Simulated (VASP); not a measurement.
# What PBE and r²SCAN cost for Mg2CdS4

The system is a crystal of composition Mg2CdS4. A run at the r²SCAN level (7 atoms, 7×7×7 k mesh) needed 27 min in VASP, with 1 MPI rank on an AMD EPYC (Zen 3).

Cell: 7 atoms, space group I-4, edges of 5.667, 5.667 and 6.609 Å, angles of 64.6°, 64.6° and 90°, 24.11 Å³ per atom. Single point with forces and stress, computed with VASP 6.6.1. Settings: plane waves to 520 eV with PAW (Cd, Mg, S); a 7×7×7 k mesh; no spin polarisation. PBE took 7.2 min with 1 MPI rank on an Intel Xeon Platinum 8259CL (Cascade Lake). Result: no gap, pressure 3.7 GPa, largest force 0.454 eV/Å.

Another cell: 7 atoms, space group I-4, edges of 5.525, 5.525 and 6.338 Å, angles of 64.2°, 64.2° and 90°, 21.77 Å³ per atom. Single point with forces and stress, run with VASP 6.6.1. Settings: plane waves to 660 eV with PAW (Cd, Mg, S); a 7×7×7 k mesh; no spin polarisation. r²SCAN took 27 min with 1 MPI rank on an AMD EPYC (Zen 3). Result: no gap, pressure 8.4 GPa, largest force 1.407 eV/Å.

The forces show that the atoms are well away from equilibrium. The time of r²SCAN includes a first step with PBE, which took 6.2 min.

Each step of the r²SCAN run was launched with `mpirun -np 1 vasp_std > vasp.out`.

Each time is the wall time of a single run on a host shared with other jobs, which makes it rough. The results hold for the settings shown, and need not be converged.
